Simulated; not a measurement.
# How long does PBE0 take for SnNH3F2?

SnNH3F2 (SMILES [NH3+][Sn-]([F])[F]) has 7 atoms, and is taken here as neutral and with spin multiplicity 3, which need not be its ground state. A run at the PBE0/def2-TZVPD level (200 basis functions) finished in 12 s, on 2 threads of an Arm Neoverse V1. Every run below took under a minute.

Neighbour distances: Sn–F 1.99 Å, Sn–N 2.39 Å, N–H 1.02 Å. Single point, computed with an electronic-structure code. Settings: def2-TZVPD (200 functions); unrestricted; core potential. PBE0 took 12 s on 2 threads of an Arm Neoverse V1. Result: energy −470.38085 hartree.

Another geometry was used too. Neighbour distances: Sn–F 2.11 Å, Sn–N 2.56 Å, N–H 1.01 to 1.02 Å. Single point, run with an electronic-structure code. Settings: def2-SVP (83 functions); unrestricted; no search from other starts; core potential. r²SCAN-D4 took 2.8 s on 2 threads of an Arm Neoverse V1. Result: energy −470.25242 hartree.

The PBE0/def2-TZVPD run was launched with `dft run input.yaml --threads 2 --pin off --max-ram 4350MiB --events-out events.jsonl --progress --plain --runs-dir runs`.

Each time is the wall time of a single run on a shared host, where other jobs can slow it. The times of the program are those of a development build of December 2026. Unless noted, its times include a search for a lower state from other starts. Results belong to these settings; their convergence is not shown here.
